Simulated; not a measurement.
# The cost of calculations on CH5AlSe

CH5AlSe (SMILES [CH3][Al][SeH2+]) has 8 atoms, and is taken here with a charge of +1 and with spin multiplicity 2. A run at the CCSD(T)/def2-SVP level (89 basis functions) needed 12 s, on 2 threads of an Arm Neoverse V1. Every run below took under a minute.

Neighbour distances: Al–Se 2.67 Å, Al–C 1.95 Å, Se–H 1.48 Å, C–H 1.10 Å. Single points, computed with an electronic-structure code. Settings: unrestricted. Each run used 2 threads of an Arm Neoverse V1.
- PBE0 (def2-TZVPD, 182 functions; also forces): 8.4 s; energy −2684.38886 hartree
- MP2 (def2-TZVPP, 191 functions; 15 frozen orbitals): 4.8 s; energy −2682.82010 hartree, correlation energy −0.50580 hartree
- CCSD(T) (def2-SVP, 89 functions; 15 frozen orbitals): 12 s; energy −2682.36176 hartree, correlation energy −0.47478 hartree

No ratio to PBE0/def2-TZVPD is drawn for MP2/def2-TZVPP or CCSD(T)/def2-SVP, since the runs differ in settings.

The CCSD(T)/def2-SVP run was launched with `dft run input.yaml --threads 2 --pin off --max-ram 4350MiB --events-out events.jsonl --progress --plain --runs-dir runs`.

Each time is the wall time of a single run on a host shared with other jobs, which makes it rough. The program was a development build of December 2026, and later builds may differ in speed. Unless noted, its times include a search for a lower state from other starts. The results hold for the settings shown, and need not be converged.
